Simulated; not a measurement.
# SiH3O2 at 2 levels of theory: results, times and hardware

SiH3O2 has 6 atoms, and is taken here with a charge of +1 and with spin multiplicity 3, which need not be its ground state. A run at the r²SCAN-D4/def2-SVP level (61 basis functions) finished in 3.9 s, on 1 thread of an AMD EPYC (Zen 3). Every run below took under ten seconds.

Neighbour distances: Si–O 1.56 to 1.57 Å, O–H 0.96 to 1.09 Å. No bond of normal length joins SiH2O2 and H, which come within 1.18 Å. Single points, run with an electronic-structure code. Settings: unrestricted. Hardware for each run: 1 thread of an AMD EPYC (Zen 3).
- r²SCAN-D4 (def2-SVP, 61 functions; no search from other starts): 3.9 s; energy −441.05719 hartree
- HF (STO-3G, 22 functions): 0.35 s; energy −434.68455 hartree

No cost ratio is given, since the runs differ in settings.

The r²SCAN-D4/def2-SVP run was launched with `dft run input.yaml --threads 1 --pin off --max-ram 2610MiB --events-out events.jsonl --progress --plain --runs-dir runs`.

Times are wall-clock times, each measured once on a shared host, where other jobs can slow it. The program was a development build of December 2026, and later builds may differ in speed. Unless noted, its times include a search for a lower state from other starts. Results belong to these settings; their convergence is not shown here.
